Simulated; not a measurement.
# CH2ClFGaTe: results and run times by method

CH2ClFGaTe has 7 atoms, and is taken here with a charge of +1 and with spin multiplicity 1. A run at the r²SCAN-D4/def2-SVP level (114 basis functions) finished in 3.3 s, on 2 threads of an Arm Neoverse V1.

Neighbour distances include: C–Te 2.18 Å, Ga–Cl 2.72 Å, C–Cl 1.76 Å, C–F 1.40 Å. Single points, computed with an electronic-structure code. Each run used 2 threads of an Arm Neoverse V1.

| Method | Basis | Energy (hartree) | Wall time | Notes |
| --- | --- | --- | --- | --- |
| r²SCAN-D4 | def2-SVP (114 functions) | −2791.45653 | 3.3 s | no search from other starts; core potential |
| HF | STO-3G (66 functions) | −9038.96033 | 6.6 s |  |

No ratio is drawn from the two times, since the runs differ in settings.

The r²SCAN-D4/def2-SVP run was launched with `dft run input.yaml --threads 2 --pin off --max-ram 4350MiB --events-out events.jsonl --progress --plain --runs-dir runs`.

Times are wall-clock times, each measured once on a host shared with other jobs, which makes it rough. The program was a development build of December 2026, and later builds may differ in speed. Unless noted, its times include a search for a lower state from other starts. Results belong to these settings; their convergence is not shown here.
